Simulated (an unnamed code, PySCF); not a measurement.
# Timings for C2H7BO: ωB97X and BHLYP

C2H7BO has 11 atoms, and is taken here with a charge of +1 and with spin multiplicity 2. A run at the BHLYP-D3(BJ)-ATM/def2-TZVPP level (222 basis functions) took 11 s in the unnamed code, on 2 threads of an Arm Neoverse V1.

Neighbour distances: C–O 1.40 Å, B–C 1.55 Å, C–H 1.09 to 1.11 Å, B–H 1.19 to 1.20 Å. Single point, computed with the unnamed code. Settings: def2-TZVPP (222 functions); unrestricted. BHLYP-D3(BJ)-ATM took 11 s on 2 threads of an Arm Neoverse V1. Result: energy −180.06597 hartree.

Another geometry was used too. Neighbour distances: C–O 1.34 to 1.41 Å, B–C 1.65 Å, C–H 1.10 to 1.12 Å, B–H 1.20 Å. Single point, run with PySCF 2.14.0 (with in-house routines). Settings: def2-TZVP (166 functions); unrestricted; density fitting; ωB97X-D3(BJ). Result: energy −180.25553 hartree.

The BHLYP-D3(BJ)-ATM/def2-TZVPP run was launched with `dft run in.yaml --threads 2 --pin off --events-out ev --progress --plain --max-ram 4352MiB`.

Each time is the wall time of a single run on a shared host, where other jobs can slow it. The times of the unnamed code are those of a development build of December 2026. Unless noted, its times include a search for a lower state from other starts. Results belong to these settings; their convergence is not shown here.
